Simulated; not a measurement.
# What r²SCAN and CCSD(T) cost for C5H2BrNO

C5H2BrNO (SMILES N#CC(=C=O)C=CBr) has 10 atoms, and is taken here as neutral and with spin multiplicity 1. A run at the CCSD(T)/def2-SVP level (140 basis functions) needed 30 s, on 4 threads of an Arm Neoverse V2.

Neighbour distances include: C–Br 1.88 Å, C–O 1.16 Å, C–N 1.17 Å, C–C 1.34 to 1.47 Å. Single points, computed with an electronic-structure code. Each one ran with 4 threads of an Arm Neoverse V2.
- MP2 (def2-TZVPP, 293 functions; 16 frozen orbitals): 7.5 s; energy −2893.73359 hartree, correlation energy −1.44979 hartree
- CCSD(T) (def2-SVP, 140 functions; 16 frozen orbitals): 30 s; energy −2892.86327 hartree, correlation energy −1.26722 hartree

No ratio is drawn from the two times, since the runs differ in settings.

Another geometry was used too. Neighbour distances include: C–Br 1.88 Å, C–O 1.15 Å, C–N 1.14 Å, C–C 1.32 to 1.46 Å. Single point, computed with an electronic-structure code. Settings: def2-SVP (140 functions); no search from other starts. r²SCAN-D4 took 1.8 s on 4 threads of an Arm Neoverse V2. Result: energy −2895.05201 hartree.

The CCSD(T)/def2-SVP run was launched with `dft run input.yaml --threads 4 --pin off --max-ram 7830MiB --events-out events.jsonl --progress --plain --runs-dir runs`.

Times are wall-clock times, each measured once on a host shared with other jobs, which makes it rough. The program was a development build of December 2026, and later builds may differ in speed. Unless noted, its times include a search for a lower state from other starts. Results belong to these settings; their convergence is not shown here.
